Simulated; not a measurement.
# CH6FSiSn at 2 levels of theory: results, times and hardware

CH6FSiSn has 10 atoms, and is taken here with a charge of +1 and with spin multiplicity 1. A run at the r²SCAN-D4/def2-SVP level (102 basis functions) needed 0.92 s, on 2 threads of an Intel Xeon 6975P-C (Granite Rapids). Every run below took under ten seconds.

Neighbour distances: Sn–Si 2.84 Å, Sn–F 2.06 Å, Si–H 1.50 Å, C–H 1.09 to 1.10 Å. No bond of normal length joins CH4 and SnSiH2F, which come within 2.91 Å. Single points, run with an electronic-structure code. Each one ran with 2 threads of an Intel Xeon 6975P-C (Granite Rapids).

| Method | Basis | Energy (hartree) | HOMO–LUMO gap (eV) | Wall time | Notes |
| --- | --- | --- | --- | --- | --- |
| r²SCAN-D4 | def2-SVP (102 functions) | −644.83756 | 2.75 | 0.92 s | no search from other starts; core potential |
| HF | STO-3G (52 functions) | −6387.58230 | – | 0.34 s |  |

No cost ratio is given, since the runs differ in settings.

The r²SCAN-D4/def2-SVP run was launched with `dft run input.yaml --threads 2 --pin off --max-ram 4350MiB --events-out events.jsonl --progress --plain --runs-dir runs`.

Times are wall-clock times, each measured once on a shared host, where other jobs can slow it. The program was a development build of December 2026, and later builds may differ in speed. Unless noted, its times include a search for a lower state from other starts. Results belong to these settings; their convergence is not shown here.
